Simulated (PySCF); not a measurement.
# How long does ωB97X take for Eu2S2?

Eu2S2 has 4 atoms, and is taken here as neutral and with spin multiplicity 1. A run at the ωB97X level (98 basis functions) took 8.6 s in PySCF, on 2 threads of an Arm Neoverse V1, building on an earlier run.

Neighbour distances: Eu–Eu 3.71 Å, Eu–S 2.69 Å. Single points with forces, computed with PySCF 2.14.0. Settings: Eu lcecp-0-SVP with ECP53, S def2-SVP (98 functions); density fitting; 7 f electrons in the core, outside the multiplicity; started from an earlier run. Hardware for each run: 2 threads of an Arm Neoverse V1.
- TPSS: 7.9 s; energy −855.13612 hartree, HOMO–LUMO gap 2.41 eV
- r²SCAN: 7.4 s; energy −855.04980 hartree, HOMO–LUMO gap 2.78 eV
- HF: 4.5 s; energy −852.99720 hartree, HOMO–LUMO gap 7.15 eV
- ωB97X: 8.6 s; energy −855.06886 hartree, HOMO–LUMO gap 7.10 eV

No ratio to TPSS is drawn for ωB97X, because of a start from an earlier run.

The ωB97X run was launched with `OMP_NUM_THREADS=2 python run.py`.

Each time is the wall time of a single run on a host shared with other jobs, which makes it rough. Results belong to these settings; their convergence is not shown here.
